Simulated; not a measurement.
# How long does r²SCAN take for CH4SiSn?

CH4SiSn (SMILES C=[Si]=[SnH2]) has 7 atoms, and is taken here as neutral and with spin multiplicity 1. A run at the r²SCAN-D4/def2-SVP level (78 basis functions) finished in 4.2 s, on 1 thread of an Intel Xeon at 2.5 GHz (Skylake/Cascade Lake). Every run below took under ten seconds.

Neighbour distances: Sn–Si 2.57 Å, Si–C 1.76 Å, Sn–H 1.85 to 1.86 Å, C–H 1.08 Å. Single points, computed with an electronic-structure code. Each run used 1 thread of an Intel Xeon at 2.5 GHz (Skylake/Cascade Lake).
- r²SCAN-D4 (def2-SVP, 78 functions; no search from other starts; core potential): 4.2 s; energy −544.09237 hartree
- HF (STO-3G, 45 functions): 1.2 s; energy −6288.42378 hartree

No cost ratio is given, since the runs differ in settings.

The r²SCAN-D4/def2-SVP run was launched with `dft run input.yaml --threads 1 --pin off --max-ram 2610MiB --events-out events.jsonl --progress --plain --runs-dir runs`.

Each time is the wall time of a single run on a host shared with other jobs, which makes it rough. The times of the program are those of a development build of December 2026. Unless noted, its times include a search for a lower state from other starts. The results hold for the settings shown, and need not be converged.
